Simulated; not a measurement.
How long does CCSD(T) take for C2H7BZn?

C2H7BZn (SMILES [BH2][Zn][CH2]C) has 11 atoms, and is taken here as neutral and with spin multiplicity 1. A run at the CCSD(T)/def2-TZVPP level (255 basis functions) finished in 2.4 min, on 4 threads of an Arm Neoverse V2. Every run below took under five minutes.

Neighbour distances include: Zn–C 1.96 Å, Zn–B 2.08 Å, C–C 1.53 Å, C–H 1.09 to 1.10 Å. Single points, run with an electronic-structure code. Each one ran with 4 threads of an Arm Neoverse V2.

Method     Basis                       Energy (hartree)  Correlation energy (hartree)  HOMO–LUMO gap (eV)  Dipole (D)  Wall time  Notes
PBE-D4     def2-TZVPP (255 functions)  −1884.21687       –                             2.07                0.14        2.4 s      also forces
r²SCAN-D4  def2-TZVPP (255 functions)  −1884.55760       –                             2.60                0.12        4.6 s      also forces
PBE0-D4    def2-TZVPP (255 functions)  −1884.25852       –                             4.13                –           2.9 s
ωB97M-V    def2-TZVPP (255 functions)  −1884.47473       –                             8.12                0.14        11 s       also forces
ωB97X-V    def2-TZVPP (255 functions)  −1884.44716       –                             8.53                –           7.5 s
B2PLYP     def2-TZVPP (255 functions)  −1884.25514       –                             –                   –           5.5 s      12 frozen orbitals
MP2        def2-QZVPP (481 functions)  −1883.35127       −1.03711                      –                   –           20 s       12 frozen orbitals
CCSD(T)    def2-TZVPP (255 functions)  −1883.26884       −1.00089                      –                   –           2.4 min    12 frozen orbitals

On like hardware and at like settings, r²SCAN-D4/def2-TZVPP took about 1.9 times as long as PBE-D4/def2-TZVPP, and ωB97M-V/def2-TZVPP about 4.6 times. No ratio to PBE-D4/def2-TZVPP is drawn for the other higher levels, since the runs differ in settings.

The CCSD(T)/def2-TZVPP run was launched with:
    dft run in.yaml --threads 4 --pin off --events-out ev --progress --plain --max-ram 10444MiB

Times are wall-clock times, each measured once on a host shared with other jobs, which makes it rough. The times of the program are those of a development build of December 2026. Unless noted, its times include a search for a lower state from other starts. Results belong to these settings; their convergence is not shown here.
